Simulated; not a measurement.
# How long does r²SCAN take for CH4AlGaSn?

CH4AlGaSn has 8 atoms, and is taken here as neutral and with spin multiplicity 1. A run at the r²SCAN-D4/def2-SVP level (110 basis functions) took 2.6 s, on 2 threads of an Arm Neoverse V1. Every run below took under ten seconds.

Neighbour distances include: Al–Sn 2.53 Å, Sn–C 2.25 Å, Ga–C 2.13 Å, Al–H 1.60 Å. No bond of normal length joins CH3AlGaSn and H, which come within 2.11 Å. Single points, computed with an electronic-structure code. Each one ran with 2 threads of an Arm Neoverse V1.

| Method | Basis | Energy (hartree) | Wall time | Notes |
| --- | --- | --- | --- | --- |
| r²SCAN-D4 | def2-SVP (110 functions) | −2421.67752 | 2.6 s | no search from other starts; core potential |
| HF | STO-3G (63 functions) | −8142.70937 | 4.5 s |  |

No cost ratio is given, since the runs differ in settings.

The r²SCAN-D4/def2-SVP run was launched with `dft run input.yaml --threads 2 --pin off --max-ram 4350MiB --events-out events.jsonl --progress --plain --runs-dir runs`.

Times are wall-clock times, each measured once on a shared host, where other jobs can slow it. The program was a development build of December 2026, and later builds may differ in speed. Unless noted, its times include a search for a lower state from other starts. Results belong to these settings; their convergence is not shown here.
